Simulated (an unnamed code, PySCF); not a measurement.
# Timings for C6H10: PBE, CCSD(T) and more

C6H10 (SMILES C1CC2CC2C1) has 16 atoms, and is taken here as neutral and with spin multiplicity 1. A run at the CCSD(T)/def2-TZVPP level (326 basis functions) needed 15 s in the unnamed code, on one NVIDIA H100 GPU and 2 threads of an AMD EPYC 7R13 (Zen 3).

Neighbour distances: C–C 1.50 to 1.53 Å, C–H 1.08 to 1.10 Å. Single points, run with the unnamed code. Each run used one NVIDIA H100 GPU and 2 threads of an AMD EPYC 7R13 (Zen 3).

| Method | Basis | Energy (hartree) | Correlation energy (hartree) | HOMO–LUMO gap (eV) | Dipole (D) | Wall time | Notes |
| --- | --- | --- | --- | --- | --- | --- | --- |
| LDA | def2-TZVPP (326 functions) | −232.50987 | – | 6.81 | – | 6.0 s |  |
| revPBE-D4 | def2-TZVPP (326 functions) | −234.68744 | – | 6.82 | – | 7.0 s |  |
| B97M-V | def2-TZVPP (326 functions) | −234.72962 | – | 7.30 | – | 12 s |  |
| r²SCAN-D4 | def2-TZVPP (326 functions) | −234.57322 | – | 7.82 | 0.19 | 5.5 s | also forces |
| HSE06-D4 | def2-TZVPP (326 functions) | −234.42720 | – | 8.11 | – | 11 s |  |
| PBE0-D4 | def2-TZVPP (326 functions) | −234.44292 | – | 8.88 | – | 13 s |  |
| r²SCAN0-D4 | def2-TZVPP (326 functions) | −234.55859 | – | 9.56 | – | 11 s |  |
| B2PLYP | def2-TZVPP (326 functions) | −234.48951 | – | – | – | 9.0 s | 6 frozen orbitals |
| MP2 | def2-QZVPP (642 functions) | −234.17245 | −1.07856 | – | – | 9.0 s | 6 frozen orbitals |
| RPA@PBE | def2-TZVPP (326 functions) | −234.70440 | −1.67292 | – | – | 12 s | 6 frozen orbitals |
| CCSD(T) | def2-TZVPP (326 functions) | −234.19437 | −1.11089 | – | – | 15 s | 6 frozen orbitals |

No ratio to LDA/def2-TZVPP is drawn for the higher levels, because of different settings or a GPU on a shared host.

Another geometry was used too. Neighbour distances: C–C 1.50 to 1.54 Å, C–H 1.08 to 1.09 Å. Single points, run with PySCF 2.14.0. Settings: 6-31G* (104 functions).

| Method | Energy (hartree) | Correlation energy (hartree) | HOMO–LUMO gap (eV) | Dipole (D) | Notes |
| --- | --- | --- | --- | --- | --- |
| PBE | −234.29446 | – | 7.93 | 0.17 |  |
| r²SCAN | −234.47352 | – | 8.70 | 0.18 |  |
| PBE0 | −234.34571 | – | 10.24 | 0.17 |  |
| B2PLYP | −234.32550 | – | – | – | 6 frozen orbitals |
| CCSD(T) | −233.85917 | −0.85960 | – | – | 6 frozen orbitals |

The CCSD(T)/def2-TZVPP run was launched with `dft run in.yaml --threads 2 --pin off --events-out ev --progress --plain --max-ram 32768MiB --backend cuda --devices 0, --max-vram 18GiB`.

Times are wall-clock times, each measured once on a host shared with other jobs, which makes it rough. Other jobs may have used the GPU too. The times of the unnamed code are those of a development build of December 2026. Unless noted, its times include a search for a lower state from other starts. Results belong to these settings; their convergence is not shown here.
